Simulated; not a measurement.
# What r²SCAN and HSE06 cost for Ga31P32

The system is a supercell of composition Ga31P32 with a charge of +1 per cell. A run at the HSE06 level (63 atoms, 1×1×1 shifted k mesh) took 64 s, on one NVIDIA H100 GPU and 4 threads of an AMD EPYC 7R13 (Zen 3). Every run below took under five minutes.

Cell: 63 atoms, edges of 10.877 Å, angles of 90°, 20.43 Å³ per atom. Single points with forces, populations and analysis of states, run with an electronic-structure code. Settings: a 1×1×1 shifted k mesh; no spin polarisation; symmetry off. Each run used one NVIDIA H100 GPU and 4 threads of an AMD EPYC 7R13 (Zen 3).

| Method | Basis | Gap (eV) | Largest force (eV/Å) | Wall time |
| --- | --- | --- | --- | --- |
| r²SCAN | PAW, 500 eV | 0.42 | 0.324 | 18 s |
| HSE06 | PAW, 420 eV | – | 0.201 | 64 s |

No cost ratio is given, since the runs differ in settings. At one k point in this cell, the results of HSE06 may be off.

The HSE06 run was launched with `dft run in.yaml --threads 4 --pin off --max-ram 61750MiB --runs-dir r --events-out ev --progress --plain --backend cuda --devices 0, --max-vram 37GiB`.

Each time is the wall time of a single run on a shared host, where other jobs can slow it. Other jobs may have used the GPU too. The times of the program are those of a development build of December 2026. Gaps lie between the cell's highest filled and lowest empty level on the k mesh. Results belong to these settings; their convergence is not shown here.
